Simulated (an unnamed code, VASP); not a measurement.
# How long does HSE06 take for ScSi17N24?

The system is a supercell of composition ScSi17N24 with a charge of −1 per cell. A relaxation of the atoms at the HSE06 level (42 atoms, 1×1×1 shifted k mesh) needed 7.3 s in the unnamed code, on one NVIDIA GB200 GPU and 8 threads of an Arm Neoverse V2.

Starting cell: 42 atoms, edges of 7.625, 7.625 and 8.731 Å, angles of 90°, 90° and 120°, 10.47 Å³ per atom. Relaxation of the atoms, computed with the unnamed code. Further output: populations and analysis of states. Settings: plane waves to 420 eV with PAW; a 1×1×1 shifted k mesh; no spin polarisation; symmetry off. HSE06 took 7.3 s on one NVIDIA GB200 GPU and 8 threads of an Arm Neoverse V2. Result: gap 6.25 eV.

Cell: 42 atoms, edges of 7.625, 7.625 and 8.731 Å, angles of 90°, 90° and 120°, 10.47 Å³ per atom. Its atoms' positions may differ from those above. Single point with forces, stress and fields on a grid, computed with VASP 6.6.1. Settings: plane waves to 520 eV with PAW (N, Sc_sv, Si); a 1×1×1 shifted k mesh; no spin polarisation; symmetry off; PBEsol. Result: largest force 0.157 eV/Å.

A busy host probably lengthened the run of PBEsol.

The HSE06 run was launched with `dft run in.yaml --threads 8 --pin off --max-ram 118750MiB --runs-dir r --events-out ev --progress --plain --backend cuda --devices 0, --max-vram 170GiB`.

Each time is the wall time of a single run on a shared host, where other jobs can slow it. Other jobs may have used the GPU too. The unnamed code was a development build of December 2026, and later builds may differ in speed. Gaps lie between the cell's highest filled and lowest empty level on the k mesh. The 1×1×1 mesh is coarse, and a denser one would cost more. Results belong to these settings; their convergence is not shown here.
